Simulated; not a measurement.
# What r²SCAN and CCSD(T) cost for C4H7FN2Si

C4H7FN2Si (SMILES N#CC1CN[SiH](F)C1) has 15 atoms, and is taken here as neutral and with spin multiplicity 1. A run at the CCSD(T)/def2-SVP level (151 basis functions) finished in 31 s, on 4 threads of an Arm Neoverse V2. Every run below took under a minute.

Neighbour distances include: Si–F 1.64 Å, Si–N 1.72 Å, Si–C 1.89 Å, C–N 1.16 to 1.46 Å. Single points, computed with an electronic-structure code. Each one ran with 4 threads of an Arm Neoverse V2.
- MP2 (def2-TZVPP, 357 functions; 12 frozen orbitals): 8.4 s; energy −654.48134 hartree, correlation energy −1.41236 hartree
- CCSD(T) (def2-SVP, 151 functions; 12 frozen orbitals): 31 s; energy −653.75772 hartree, correlation energy −1.22569 hartree

No cost ratio is given, since the runs differ in settings.

Another geometry was used too. Neighbour distances include: Si–F 1.61 Å, Si–N 1.70 Å, Si–C 1.90 Å, C–N 1.14 to 1.45 Å. Single point, run with an electronic-structure code. Settings: def2-SVP (151 functions); no search from other starts. r²SCAN-D4 took 1.8 s on 4 threads of an Arm Neoverse V2. Result: energy −654.95856 hartree.

The CCSD(T)/def2-SVP run was launched with `dft run input.yaml --threads 4 --pin off --max-ram 7830MiB --events-out events.jsonl --progress --plain --runs-dir runs`.

Times are wall-clock times, each measured once on a shared host, where other jobs can slow it. The program was a development build of December 2026, and later builds may differ in speed. Unless noted, its times include a search for a lower state from other starts. The results hold for the settings shown, and need not be converged.
